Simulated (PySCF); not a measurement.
What BLYP and PBE0 cost for C5H5F3GaNO

C5H5F3GaNO has 16 atoms, and is taken here as neutral and with spin multiplicity 1. An NMR calculation at the PBE0/pcSseg-1 level (236 basis functions) took 1.9 min in PySCF, on 1 thread of an Intel Xeon Platinum 8259CL (Cascade Lake).

Neighbour distances include: Ga–F 1.69 to 1.71 Å, Ga–O 1.94 Å, N–O 1.30 Å, C–N 1.34 Å. NMR calculations, computed with PySCF 2.14.0 (with in-house routines). Settings: density fitting. Each run used 1 thread of an Intel Xeon Platinum 8259CL (Cascade Lake).

Method  Basis                     Mean C shielding (ppm)  Mean H shielding (ppm)  HOMO–LUMO gap (eV)  Wall time  Notes
BLYP    cc-pVDZ (192 functions)   61.5                    23.87                   3.81                2.7 min
BP86    pcSseg-0 (125 functions)  48.7                    25.04                   3.51                83 s
PBE0    pcSseg-1 (236 functions)  44.8                    23.26                   5.98                1.9 min    also field gradients

No ratio to BLYP/cc-pVDZ is drawn for PBE0/pcSseg-1, since the runs differ in settings.

Each time is the wall time of a single run on a host shared with other jobs, which makes it rough. The results hold for the settings shown, and need not be converged.
